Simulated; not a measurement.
# Timings for BPHO: PBE, CCSD(T) and more

BPHO has 4 atoms, and is taken here as neutral and with spin multiplicity 4, which need not be its ground state. A run at the CCSD(T)/def2-QZVPP level (214 basis functions) took 1.7 min, on 4 threads of an Intel Xeon Platinum 8259CL (Cascade Lake). Every run below took under five minutes.

Neighbour distances: B–P 1.74 Å, B–O 1.31 Å, O–H 0.96 Å. Single points, computed with an electronic-structure code. Settings: unrestricted.

| Method | Basis | Energy (hartree) | Correlation energy (hartree) | Dipole (D) | Wall time | Hardware | Notes |
| --- | --- | --- | --- | --- | --- | --- | --- |
| LDA | cc-pVDZ (51 functions) | −439.78247 | – | – | 1.1 s | 1 thread, Arm Neoverse V1 |  |
| PBE | cc-pVDZ (51 functions) | −441.60116 | – | – | 2.2 s | 1 thread, Arm Neoverse V1 |  |
| r²SCAN | cc-pVDZ (51 functions) | −441.80090 | – | 1.94 | 5.5 s | 1 thread, Arm Neoverse V1 | also forces |
| HF | cc-pVDZ (51 functions) | −440.76322 | – | – | 1.2 s | 1 thread, Arm Neoverse V1 |  |
| B3LYP | cc-pVDZ (51 functions) | −441.89653 | – | – | 2.1 s | 1 thread, Arm Neoverse V1 |  |
| r²SCAN0 | cc-pVDZ (51 functions) | −441.78682 | – | – | 4.4 s | 1 thread, Arm Neoverse V1 |  |
| ωB97M-V | cc-pVDZ (51 functions) | −441.82066 | – | 1.87 | 18 s | 1 thread, Arm Neoverse V1 | also forces |
| B2PLYP | cc-pVDZ (51 functions) | −441.65101 | – | – | 3.0 s | 1 thread, Arm Neoverse V1 | 7 frozen orbitals |
| MP2 | cc-pVDZ (51 functions) | −441.08189 | −0.31867 | – | 1.7 s | 1 thread, Arm Neoverse V1 | 7 frozen orbitals; also forces |
| RPA@PBE | cc-pVDZ (51 functions) | −441.27519 | −0.54059 | – | 3.3 s | 1 thread, Arm Neoverse V1 | 7 frozen orbitals |
| CCSD(T) | cc-pVDZ (51 functions) | −441.12282 | −0.35960 | – | 14 s | 1 thread, Arm Neoverse V1 | 7 frozen orbitals; also forces |
| CCSD(T) | def2-TZVPP (118 functions) | −441.26601 | −0.45362 | – | 10 s | 1 × NVIDIA H100 + 2 threads, AMD EPYC 7R13 (Zen 3) | 7 frozen orbitals |
| CCSD(T) | def2-QZVPP (214 functions) | −441.31184 | −0.48457 | – | 1.7 min | 4 threads, Intel Xeon Platinum 8259CL (Cascade Lake) | 7 frozen orbitals |
| CCSDT(Q) | cc-pVDZ (51 functions) | −441.12485 | −0.36162 | – | 3.4 min | 1 thread, Arm Neoverse V1 | 7 frozen orbitals |

No ratio to PBE/cc-pVDZ is drawn for the higher levels, because of different hardware or settings or searches for a lower state. CCSDT(Q)/cc-pVDZ lies 2.03 millihartree below CCSD(T)/cc-pVDZ.

The CCSD(T)/def2-QZVPP run was launched with `dft run in.yaml --threads 4 --pin off --events-out ev --progress --plain --max-ram 9574MiB`.

Each time is the wall time of a single run on a shared host, where other jobs can slow it. Other jobs may have used the GPU too. The program was a development build of December 2026, and later builds may differ in speed. Unless noted, its times include a search for a lower state from other starts. Results belong to these settings; their convergence is not shown here.
